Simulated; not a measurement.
# What PBE and r²SCAN cost for ZrRhSb

The system is a crystal of composition ZrRhSb. A relaxation of cell and atoms at the r²SCAN level (3 atoms, 8×8×8 k mesh) took 54 s, on 1 thread of an Arm Neoverse V1.

Starting cell: 3 atoms, space group F-43m, edges of 4.454 Å, angles of 60°, 20.83 Å³ per atom. Relaxations of cell and atoms, run with an electronic-structure code. Settings: an 8×8×8 k mesh; no spin polarisation.

| Method | Basis | Relaxed volume (Å³/atom) | Gap (eV) | Wall time | Hardware |
| --- | --- | --- | --- | --- | --- |
| PBE | PAW, 420 eV | 21.10 | 1.18 | 21 s | 1 thread, Arm Neoverse V2 |
| r²SCAN | PAW, 500 eV | 20.80 | 1.30 | 54 s | 1 thread, Arm Neoverse V1 |

No ratio is drawn from the two times, since the runs differ in hardware and settings.

The r²SCAN run was launched with `dft run input.yaml --threads 1 --pin off --max-ram 2560MiB --backend cpu --events-out ev --progress --plain --runs-dir out`.

Each time is the wall time of a single run on a shared host, where other jobs can slow it. The times of the program are those of a development build of December 2026. Gaps are read on the k mesh, which can miss the band edges. Results belong to these settings; their convergence is not shown here.
